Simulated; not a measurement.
# How long does r²SCAN take for Ta2Se3?

The system is a crystal of composition Ta2Se3. A relaxation of cell and atoms at the r²SCAN level (10 atoms, 6×12×4 k mesh) took 2.8 min, on 4 threads of an Intel Xeon 6975P-C (Granite Rapids).

Starting cell: 10 atoms, space group P2_1/m, edges of 6.624, 3.426 and 9.276 Å, angles of 90°, 104.5° and 90°, 20.38 Å³ per atom. Relaxations of cell and atoms, run with an electronic-structure code. Settings: no spin polarisation.

| Method | Basis | k mesh | Relaxed volume (Å³/atom) | Gap (eV) | Wall time | Hardware | Notes |
| --- | --- | --- | --- | --- | --- | --- | --- |
| PBE | PAW, 420 eV | 4×6×2 | 20.38 | none | 3.6 min | 1 thread, Arm Neoverse V1 |  |
| PBEsol | PAW, 420 eV | 6×10×4 | 19.36 | none | 6.0 min | 2 threads, Arm Neoverse V2 |  |
| r²SCAN | PAW, 500 eV | 6×12×4 | 20.35 | none | 2.8 min | 4 threads, Intel Xeon 6975P-C (Granite Rapids) | also fields on a grid |

No ratio to PBE is drawn for r²SCAN, since the runs differ in hardware and settings.

The r²SCAN run was launched with `dft run input.yaml --threads 4 --pin off --max-ram 10240MiB --backend cpu --events-out ev --progress --plain --runs-dir out`.

Each time is the wall time of a single run on a host shared with other jobs, which makes it rough. The program was a development build of December 2026, and later builds may differ in speed. Results belong to these settings; their convergence is not shown here.
